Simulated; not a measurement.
BeNSF at 2 levels of theory: results, times and hardware

BeNSF (SMILES [F][Be-]1[N]=[S+]1) has 4 atoms, and is taken here as neutral and with spin multiplicity 1. A run at the r²SCAN-D4/def2-SVP level (55 basis functions) finished in 2.8 s, on 1 thread of an Intel Xeon at 2.5 GHz (Skylake/Cascade Lake). Every run below took under ten seconds.

Neighbour distances: N–S 1.55 Å, Be–S 2.21 Å, Be–F 1.38 Å, Be–N 1.55 Å. Single points, computed with an electronic-structure code. Each run used 1 thread of an Intel Xeon at 2.5 GHz (Skylake/Cascade Lake).

Method     Basis                    Energy (hartree)  Wall time  Notes
r²SCAN-D4  def2-SVP (55 functions)  −567.18183        2.8 s      no search from other starts
HF         STO-3G (24 functions)    −559.40901        1.2 s

No cost ratio is given, since the runs differ in settings.

The r²SCAN-D4/def2-SVP run was launched with:
    dft run input.yaml --threads 1 --pin off --max-ram 2610MiB --events-out events.jsonl --progress --plain --runs-dir runs

Times are wall-clock times, each measured once on a shared host, where other jobs can slow it. The times of the program are those of a development build of December 2026. Unless noted, its times include a search for a lower state from other starts. Results belong to these settings; their convergence is not shown here.
